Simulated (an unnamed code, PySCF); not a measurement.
# C4H8FN at 5 levels of theory: results, times and hardware

C4H8FN (SMILES FC1CCNC1) has 14 atoms, and is taken here as neutral and with spin multiplicity 1. A run at the CCSD(T)/def2-SVP level (124 basis functions) finished in 26 s in the unnamed code, on 2 threads of an Intel Xeon at 2.7 GHz.

Neighbour distances include: C–F 1.39 Å, C–N 1.45 to 1.46 Å, C–C 1.52 to 1.55 Å, N–H 1.02 Å. NMR calculations, run with PySCF 2.14.0 (with in-house routines). Settings: pcSseg-1 (142 functions); density fitting. Each run used 1 thread of an Arm Neoverse V2.
- PBE: mean C shielding 118.6 ppm, mean H shielding 28.59 ppm, HOMO–LUMO gap 5.76 eV
- PBE0: mean C shielding 125.3 ppm, mean H shielding 28.74 ppm, HOMO–LUMO gap 8.09 eV

Another geometry was used too. Neighbour distances include: C–F 1.40 Å, C–N 1.46 to 1.47 Å, C–C 1.52 to 1.53 Å, N–H 1.02 Å. Single points, run with the unnamed code. Each one ran with 2 threads of an Intel Xeon at 2.7 GHz.
- MP2 (def2-TZVPP, 298 functions; 6 frozen orbitals): 12 s; energy −311.26090 hartree, correlation energy −1.13467 hartree
- CCSD(T) (def2-SVP, 124 functions; 6 frozen orbitals): 26 s; energy −310.75640 hartree, correlation energy −0.98878 hartree

No ratio is drawn from the two times, since the runs differ in settings.

Another geometry was used too. Neighbour distances include: C–F 1.38 Å, C–N 1.45 Å, C–C 1.53 to 1.54 Å, N–H 1.01 Å. Single point, computed with the unnamed code. Settings: def2-SVP (124 functions); no search from other starts. r²SCAN-D4 took 1.9 s on 2 threads of an Intel Xeon at 2.7 GHz. Result: energy −311.41578 hartree.

The CCSD(T)/def2-SVP run was launched with `dft run input.yaml --threads 2 --pin off --max-ram 4350MiB --events-out events.jsonl --progress --plain --runs-dir runs`.

Each time is the wall time of a single run on a shared host, where other jobs can slow it. The unnamed code was a development build of December 2026, and later builds may differ in speed. Unless noted, its times include a search for a lower state from other starts. Results belong to these settings; their convergence is not shown here.
